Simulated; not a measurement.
# The cost of calculations on InSi23O47

The system is a supercell of composition InSi23O47 with a charge of −1 per cell. A run at the HSE06 level (71 atoms, 1×1×1 shifted k mesh) took 18 s, on one NVIDIA GB300 GPU and 8 threads of an Arm Neoverse V2.

Cell: 71 atoms, edges of 9.902, 9.902 and 10.886 Å, angles of 90°, 90° and 120°, 13.02 Å³ per atom. Single point with forces, populations and analysis of states, run with an electronic-structure code. Settings: plane waves to 420 eV with PAW; a 1×1×1 shifted k mesh; no spin polarisation; symmetry off. HSE06 took 18 s on one NVIDIA GB300 GPU and 8 threads of an Arm Neoverse V2. Result: gap 6.58 eV, largest force 0.530 eV/Å.

The forces show that the atoms are well away from equilibrium.

Starting cell: 71 atoms, edges of 9.902, 9.902 and 10.886 Å, angles of 90°, 90° and 120°, 13.02 Å³ per atom. Its atoms' positions may differ from those above. Relaxation of the atoms, computed with an electronic-structure code. Further output: populations. Settings: plane waves to 420 eV with PAW; a 1×1×1 shifted k mesh; no spin polarisation; symmetry off. PBEsol took 12 s on one NVIDIA GB300 GPU and 8 threads of an Arm Neoverse V2. Result: gap 5.08 eV.

The HSE06 run was launched with `dft run in.yaml --threads 8 --pin off --max-ram 118750MiB --runs-dir r --events-out ev --progress --plain --backend cuda --devices 0,`.

Each time is the wall time of a single run on a host shared with other jobs, which makes it rough. Other jobs may have used the GPU too. The times of the program are those of a development build of December 2026. Gaps lie between the cell's highest filled and lowest empty level on the k mesh. The 1×1×1 mesh is coarse, and a denser one would cost more. Results belong to these settings; their convergence is not shown here.
